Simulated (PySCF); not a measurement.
# How long does PBE0 take for C5H11NS?

C5H11NS (SMILES C=CC(N)CCS) has 18 atoms, and is taken here as neutral and with spin multiplicity 1. A run at the PBE0/def2-SVP level (157 basis functions) took 14 s in PySCF, on 1 thread of an Intel Xeon Platinum 8259CL (Cascade Lake).

Neighbour distances include: C–S 1.83 Å, C–N 1.46 Å, C–C 1.32 to 1.54 Å, S–H 1.33 Å. NMR calculation, run with PySCF 2.14.0 (with in-house routines). Settings: pcSseg-1 (181 functions); density fitting; continuum solvent, chloroform. mPW1PW91 took 33 s on 1 thread of an Intel Xeon Platinum 8259CL (Cascade Lake). Result: mean C shielding 103.6 ppm, mean H shielding 28.90 ppm, HOMO–LUMO gap 6.96 eV.

The geometry is the same as above. Single point, computed with PySCF 2.14.0 (with in-house routines). Settings: def2-SVP (157 functions); density fitting; continuum solvent, chloroform. PBE0 took 14 s on 1 thread of an Intel Xeon Platinum 8259CL (Cascade Lake). Result: energy −649.32309 hartree, HOMO–LUMO gap 6.94 eV, dipole 3.18 D.

Times are wall-clock times, each measured once on a host shared with other jobs, which makes it rough. Results belong to these settings; their convergence is not shown here.
